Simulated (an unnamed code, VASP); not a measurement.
# Cd32HO31: results and run times by method

The system is a supercell of composition Cd32HO31 with a charge of +1 per cell. A run at the HSE06 level (64 atoms, 1×1×1 shifted k mesh) needed 30 s in the unnamed code, on one NVIDIA GB300 GPU and 8 threads of an Arm Neoverse V2.

Cell: 64 atoms, edges of 9.381 Å, angles of 90°, 12.90 Å³ per atom. Single point with forces, populations and analysis of states, run with the unnamed code. Settings: plane waves to 420 eV with PAW; a 1×1×1 shifted k mesh; no spin polarisation; symmetry off. HSE06 took 30 s on one NVIDIA GB300 GPU and 8 threads of an Arm Neoverse V2. Result: gap 2.50 eV, largest force 0.086 eV/Å.

The cell is the same as above. Single point with forces and stress, computed with VASP 6.6.1. Settings: plane waves to 520 eV with PAW (Cd, H, O); a 1×1×1 shifted k mesh; no spin polarisation; symmetry off. PBEsol result: largest force 0.050 eV/Å.

A busy host probably lengthened the run of PBEsol.

The HSE06 run was launched with `dft run in.yaml --threads 8 --pin off --max-ram 118750MiB --runs-dir r --events-out ev --progress --plain --backend cuda --devices 0,`.

Each time is the wall time of a single run on a shared host, where other jobs can slow it. Other jobs may have used the GPU too. The unnamed code was a development build of December 2026, and later builds may differ in speed. Gaps lie between the cell's highest filled and lowest empty level on the k mesh. Results belong to these settings; their convergence is not shown here.
